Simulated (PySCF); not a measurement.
# How long does PBE0 take for C7H6N2?

C7H6N2 (SMILES C=C(C#N)CC=CC#N) has 15 atoms, and is taken here as neutral and with spin multiplicity 1. A TDDFT calculation at the PBE0/def2-SVPD level (228 basis functions) finished in 46 s in PySCF, on 1 thread of an Arm Neoverse V1. Every run below took under a minute.

Neighbour distances: C–N 1.15 Å, C–C 1.33 to 1.51 Å, C–H 1.08 to 1.09 Å. TDDFT calculations with polarisability, run with PySCF 2.14.0 (with in-house routines). Settings: def2-SVPD (228 functions); density fitting. Each run used 1 thread of an Arm Neoverse V1.

| Method | Lowest singlet excitation (eV) | HOMO–LUMO gap (eV) | Wall time | Notes |
| --- | --- | --- | --- | --- |
| BLYP | 4.54 | 4.15 | 48 s | 1 singlet |
| PBE0 | 5.42 | 6.18 | 46 s | 6 singlets and 2 triplets |

No ratio is drawn from the two times, since the runs differ in settings.

Each time is the wall time of a single run on a host shared with other jobs, which makes it rough. Results belong to these settings; their convergence is not shown here.
